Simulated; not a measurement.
# CH7Al2N at 3 levels of theory: results, times and hardware

CH7Al2N has 11 atoms, and is taken here as neutral and with spin multiplicity 1. A run at the CCSD(T)/def2-SVP level (99 basis functions) took 3.3 s, on 2 threads of an Arm Neoverse V2. Every run below took under ten seconds.

Neighbour distances include: Al–Al 2.70 Å, Al–N 1.91 to 2.09 Å, Al–C 1.91 to 2.04 Å, Al–H 1.59 to 1.61 Å. Single points, computed with an electronic-structure code. Each one ran with 2 threads of an Arm Neoverse V2.
- MP2 (def2-TZVPP, 244 functions; 12 frozen orbitals): 3.6 s; energy −580.88601 hartree, correlation energy −0.56491 hartree
- CCSD(T) (def2-SVP, 99 functions; 12 frozen orbitals): 3.3 s; energy −580.56126 hartree, correlation energy −0.51879 hartree

No cost ratio is given, since the runs differ in settings.

Another geometry was used too. Neighbour distances include: Al–Al 2.71 Å, Al–N 1.90 to 2.12 Å, Al–C 1.97 to 2.07 Å, Al–H 1.54 to 1.56 Å. Single point, run with an electronic-structure code. Settings: def2-SVP (99 functions); no search from other starts. r²SCAN-D4 took 1.5 s on 2 threads of an Arm Neoverse V2. Result: energy −581.62433 hartree.

The CCSD(T)/def2-SVP run was launched with `dft run input.yaml --threads 2 --pin off --max-ram 4350MiB --events-out events.jsonl --progress --plain --runs-dir runs`.

Each time is the wall time of a single run on a host shared with other jobs, which makes it rough. The times of the program are those of a development build of December 2026. Unless noted, its times include a search for a lower state from other starts. Results belong to these settings; their convergence is not shown here.
